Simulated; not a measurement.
# AlSi2H4OCl at 2 levels of theory: results, times and hardware

AlSi2H4OCl has 9 atoms, and is taken here as neutral and with spin multiplicity 1. A run at the r²SCAN-D4/def2-SVP level (106 basis functions) needed 2.5 s, on 2 threads of an Arm Neoverse V1. Every run below took under ten seconds.

Neighbour distances include: Si–Cl 2.06 Å, Al–Si 2.48 Å, Si–O 1.61 Å, Al–O 1.69 Å. Single points, run with an electronic-structure code. Each one ran with 2 threads of an Arm Neoverse V1.

| Method | Basis | Energy (hartree) | Wall time | Notes |
| --- | --- | --- | --- | --- |
| r²SCAN-D4 | def2-SVP (106 functions) | −1358.66576 | 2.5 s | no search from other starts |
| HF | STO-3G (45 functions) | −1340.99763 | 0.24 s |  |

No cost ratio is given, since the runs differ in settings.

The r²SCAN-D4/def2-SVP run was launched with `dft run input.yaml --threads 2 --pin off --max-ram 4350MiB --events-out events.jsonl --progress --plain --runs-dir runs`.

Each time is the wall time of a single run on a host shared with other jobs, which makes it rough. The program was a development build of December 2026, and later builds may differ in speed. Unless noted, its times include a search for a lower state from other starts. Results belong to these settings; their convergence is not shown here.
